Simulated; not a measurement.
# Timings for C2H7As: PBE, CCSD(T) and more

C2H7As (SMILES C[AsH]C) has 10 atoms, and is taken here as neutral and with spin multiplicity 1. A run at the CCSD(T)/def2-TZVPP level (208 basis functions) finished in 2.1 s, on one NVIDIA H100 GPU and 2 threads of an AMD EPYC 7R13 (Zen 3), building on an earlier run. Every run below took under a minute.

Neighbour distances: C–As 1.97 Å, As–H 1.53 Å, C–H 1.09 Å. Single points, computed with an electronic-structure code. Settings: def2-SVP (95 functions). Each run used 1 thread of an Arm Neoverse V2.

| Method | Energy (hartree) | Correlation energy (hartree) | HOMO–LUMO gap (eV) | Wall time | Notes |
| --- | --- | --- | --- | --- | --- |
| PBE | −2315.49790 | – | 5.82 | 7.8 s |  |
| SVWN5 | −2311.89350 | – | 5.76 | 5.1 s |  |
| r²SCAN | −2315.89953 | – | 6.41 | 16 s |  |
| HF | −2313.66765 | – | 13.35 | 3.9 s |  |
| B3LYP | −2316.00447 | – | 7.31 | 9.9 s |  |
| CAM-B3LYP | −2316.02421 | – | 10.05 | 11 s |  |
| PBE0 | −2315.58595 | – | 7.78 | 9.6 s |  |
| B2PLYP | −2315.46834 | – | – | 15 s | 11 frozen orbitals |
| MP2 | −2314.20250 | −0.53485 | – | 4.5 s | 11 frozen orbitals |
| RPA@PBE | −2314.50971 | −0.87230 | – | 18 s | 11 frozen orbitals |
| CCSD(T) | −2314.25832 | −0.59067 | – | 38 s | 11 frozen orbitals |

With matching settings and hardware, B2PLYP took about 1.9 times as long as PBE, MP2 about 0.58 times and RPA@PBE about 2.3 times. A ratio under one can come from fewer iterations or a quieter host. No ratio to PBE is drawn for r²SCAN or CCSD(T), since the runs differ in settings. MP2 gives 91 % of the correlation energy of CCSD(T).

Another geometry was used too. Neighbour distances: C–As 1.99 Å, As–H 1.55 Å, C–H 1.11 Å. Single points, run with an electronic-structure code. Settings: no search from other starts; started from an earlier run.

| Method | Basis | Energy (hartree) | Correlation energy (hartree) | HOMO–LUMO gap (eV) | Wall time | Hardware | Notes |
| --- | --- | --- | --- | --- | --- | --- | --- |
| PBE-D4 | def2-TZVP (152 functions) | −2315.87276 | – | 5.56 | 1.4 s | 2 threads, AMD EPYC 7R13 (Zen 3) |  |
| CCSD(T) | def2-TZVPP (208 functions) | −2314.73505 | −0.70110 | – | 2.1 s | 1 × NVIDIA H100 + 2 threads, AMD EPYC 7R13 (Zen 3) | 11 frozen orbitals |

No cost ratio is given, since the runs differ in hardware and settings.

The CCSD(T)/def2-TZVPP run was launched with `dft run in.yaml --threads 2 --pin off --events-out ev --progress --plain --max-ram 20480MiB --backend cuda --devices 0, --max-vram 18GiB`.

Each time is the wall time of a single run on a host shared with other jobs, which makes it rough. Other jobs may have used the GPU too. The program was a development build of December 2026, and later builds may differ in speed. Unless noted, its times include a search for a lower state from other starts. Results belong to these settings; their convergence is not shown here.
